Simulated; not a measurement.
Timings for CHGeP: PBE, CCSDT(Q) and more

CHGeP has 4 atoms, and is taken here as neutral and with spin multiplicity 1. A run at the CCSDT(Q)/cc-pVDZ level (64 basis functions) finished in 76 s, on 1 thread of an Arm Neoverse N1.

Neighbour distances: Ge–C 1.83 Å, C–P 1.57 Å, Ge–H 1.54 Å. Single points, run with an electronic-structure code. Settings: cc-pVDZ (64 functions). Each run used 1 thread of an Arm Neoverse N1.

Method         Energy (hartree)  Correlation energy (hartree)  Wall time  Notes
LDA            −2452.14482       –                             4.2 s      unrestricted
PBE            −2456.40686       –                             12 s       unrestricted
r²SCAN         −2456.86415       –                             23 s       unrestricted
HF             −2454.42760       –                             14 s       unrestricted
B3LYP          −2456.99134       –                             10 s       unrestricted
PBE0           −2456.48322       –                             16 s       unrestricted
ωB97M-V        −2456.77972       –                             38 s       unrestricted
B2PLYP         −2456.34054       –                             20 s       20 frozen orbitals; unrestricted
MP2            −2472.58068       −0.29350                      12 s       15 frozen orbitals; unrestricted; scalar-relativistic
RPA@PBE        −2454.91107       −0.53296                      21 s       20 frozen orbitals; unrestricted
MRCISD+Q(8,8)  −2454.77940       –                             31 s       frozen core
CCSD(T)        −2454.77925       −0.35264                      63 s       20 frozen orbitals; unrestricted
CCSDT(Q)       −2454.78369       −0.36639                      76 s       20 frozen orbitals

At the same numerical settings on the same kind of machine, CCSDT(Q) took about 2.4 times as long as MRCISD+Q(8,8). No ratio to MRCISD+Q(8,8) is drawn for CCSD(T), since the runs differ in settings. ⟨S²⟩ of the unrestricted determinant reaches 1.05, against 0.00 for a pure spin state. The T1 diagnostic reaches 0.083, so coupled cluster is less dependable here than usual.

The CCSDT(Q) run was launched with:
    dft run in.yaml --threads 1 --pin off --events-out ev --progress --plain --max-ram 2393MiB

Times are wall-clock times, each measured once on a shared host, where other jobs can slow it. The program was a development build of December 2026, and later builds may differ in speed. Unless noted, its times include a search for a lower state from other starts. Results belong to these settings; their convergence is not shown here.
